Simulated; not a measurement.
# C31H19F3OS4 at 2 levels of theory: results, times and hardware

C31H19F3OS4 (SMILES COc1ccc(-c2ccc(-c3ccc(-c4ccc(-c5ccc(-c6ccc(C(F)=C(F)F)cc6)s5)s4)s3)s2)cc1) has 58 atoms, and is taken here as neutral and with spin multiplicity 3, which need not be its ground state. A run at the PBE0-D4/def2-SVP level (657 basis functions) needed 27 s, on one NVIDIA H100 GPU and 2 threads of an AMD EPYC 7R13 (Zen 3). Every run below took under a minute.

Neighbour distances include: C–S 1.75 Å, C–F 1.32 to 1.36 Å, C–O 1.36 to 1.42 Å, C–C 1.36 to 1.46 Å. Single points, run with an electronic-structure code. Settings: def2-SVP (657 functions); unrestricted; no search from other starts; density fitting. Hardware for each run: one NVIDIA H100 GPU and 2 threads of an AMD EPYC 7R13 (Zen 3).

| Method | Energy (hartree) | Wall time | Notes |
| --- | --- | --- | --- |
| PBE-D4 | −3156.12113 | 15 s | started from an earlier run |
| PBE0-D4 | −3156.30142 | 27 s |  |

No cost ratio is given, since the runs differ in settings. A busy host probably lengthened the run of PBE-D4.

The PBE0-D4 run was launched with `dft run in.yaml --threads 2 --pin off --events-out ev --progress --plain --max-ram 32768MiB --backend cuda --devices 0, --max-vram 18GiB`.

Times are wall-clock times, each measured once on a shared host, where other jobs can slow it. Other jobs may have used the GPU too. The program was a development build of December 2026, and later builds may differ in speed. Results belong to these settings; their convergence is not shown here.
